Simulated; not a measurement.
# MoCu at 2 levels of theory: results, times and hardware

The system is a crystal of composition MoCu. A run at the r²SCAN level (8 atoms, 12×12×2 k mesh) took 1.7 min, on 1 thread of an Intel Xeon at 2.7 GHz. Every run below took under five minutes.

Cell: 8 atoms, space group Cmme, edges of 2.653, 2.653 and 16.731 Å, angles of 90°, 90° and 106.2°, 14.13 Å³ per atom. Single points with forces and stress, computed with an electronic-structure code. Settings: no spin polarisation. Each run used 1 thread of an Intel Xeon at 2.7 GHz.
- PBE (plane waves to 420 eV with PAW; 8×8×2 mesh): 22 s; no gap, pressure 0.4 GPa, largest force 0.028 eV/Å
- r²SCAN (plane waves to 500 eV with PAW; 12×12×2 mesh): 1.7 min; no gap, pressure −4.2 GPa, largest force 0.080 eV/Å

No ratio is drawn from the two times, since the runs differ in settings.

The r²SCAN run was launched with `dft run input.yaml --threads 1 --pin off --max-ram 2560MiB --backend cpu --events-out ev --progress --plain --runs-dir out`.

Each time is the wall time of a single run on a host shared with other jobs, which makes it rough. The program was a development build of December 2026, and later builds may differ in speed. Results belong to these settings; their convergence is not shown here.
